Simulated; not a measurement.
# C3H8AlGeN: results and run times by method

C3H8AlGeN (SMILES [CH3][AlH][CH]([GeH3])C#N) has 14 atoms, and is taken here as neutral and with spin multiplicity 1. A run at the CCSD(T)/def2-SVP level (146 basis functions) finished in 64 s, on 2 threads of an Intel Xeon at 2.7 GHz.

Neighbour distances include: Ge–C 2.00 Å, Al–C 1.95 to 2.00 Å, C–N 1.16 Å, C–C 1.44 Å. Single points, run with an electronic-structure code. Hardware for each run: 2 threads of an Intel Xeon at 2.7 GHz.
- MP2 (def2-TZVPP, 326 functions; 18 frozen orbitals): 24 s; energy −2491.08958 hartree, correlation energy −1.02810 hartree
- CCSD(T) (def2-SVP, 146 functions; 18 frozen orbitals): 64 s; energy −2490.46025 hartree, correlation energy −0.94192 hartree

No ratio is drawn from the two times, since the runs differ in settings.

Another geometry was used too. Neighbour distances include: Ge–C 1.98 Å, Al–C 1.98 to 2.03 Å, C–N 1.15 Å, C–C 1.42 Å. Single point, computed with an electronic-structure code. Settings: def2-SVP (146 functions); no search from other starts. r²SCAN-D4 took 4.8 s on 2 threads of an Intel Xeon at 2.7 GHz. Result: energy −2492.68943 hartree, HOMO–LUMO gap 4.80 eV.

The CCSD(T)/def2-SVP run was launched with `dft run input.yaml --threads 2 --pin off --max-ram 5220MiB --events-out events.jsonl --progress --plain --runs-dir runs`.

Times are wall-clock times, each measured once on a shared host, where other jobs can slow it. The program was a development build of December 2026, and later builds may differ in speed. Unless noted, its times include a search for a lower state from other starts. Results belong to these settings; their convergence is not shown here.
